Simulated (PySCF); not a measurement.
# C2H4F2: results and run times by method

The system is C2H4F2 in a periodic box. A run at the G₀W₀@PBE0 level (8 atoms, 1×1×1 k mesh) finished in 51 s in PySCF, on 2 threads of an Intel Xeon at 2.7 GHz, building on an earlier run.

Cell: 8 atoms, edges of 11.000, 12.000 and 12.000 Å, angles of 90°. Single points, run with PySCF 2.14.0. Settings: Gaussian basis pob-tzvp-rev2 (all-electron); a 1×1×1 k mesh; no spin polarisation; integrals read from an earlier run. Each one ran with 2 threads of an Intel Xeon at 2.7 GHz.
- RPA@PBE (4 frozen bands; time includes a second solve with a finite-size correction): 51 s; correlation energy −3.605 eV/atom
- G₀W₀@PBE0 (4 frozen bands): 51 s; gap 17.81 eV

No cost ratio is given, because of a start from an earlier run. The 17.81 eV of G₀W₀@PBE0 is a quasiparticle gap; its starting point has 13.04 eV.

The G₀W₀@PBE0 run was launched with `OMP_NUM_THREADS=2 python -u run.py > log`.

Each time is the wall time of a single run on a shared host, where other jobs can slow it. Gaps lie between the cell's highest filled and lowest empty level on the k mesh. Results belong to these settings; their convergence is not shown here.
